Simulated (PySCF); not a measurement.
# C6H8NO2: results and run times by method

C6H8NO2 (SMILES CN=CC1(C(=O)[O-])CC1) has 17 atoms, and is taken here with a charge of −1 and with spin multiplicity 1. An NMR calculation at the PBE0/pcSseg-1 level (193 basis functions) needed 38 s in PySCF, on 1 thread of an Arm Neoverse V2. Every run below took under a minute.

Neighbour distances: C–O 1.23 Å, C–N 1.27 to 1.44 Å, C–C 1.46 to 1.63 Å, C–H 1.08 to 1.10 Å. NMR calculations with field gradients, run with PySCF 2.14.0 (with in-house routines). Settings: pcSseg-1 (193 functions); density fitting. Each one ran with 1 thread of an Arm Neoverse V2.

| Method | Mean C shielding (ppm) | Mean H shielding (ppm) | HOMO–LUMO gap (eV) | Wall time | Notes |
| --- | --- | --- | --- | --- | --- |
| OPBE | 115.8 | 28.92 | 3.13 | 46 s | also a triplet excitation |
| CAM-B3LYP | 108.0 | 29.13 | 7.91 | 37 s |  |
| PBE0 | 111.4 | 29.02 | 5.45 | 38 s | also fields on a grid |

No ratio to OPBE is drawn for CAM-B3LYP or PBE0, since the runs differ in settings.

Times are wall-clock times, each measured once on a shared host, where other jobs can slow it. Results belong to these settings; their convergence is not shown here.
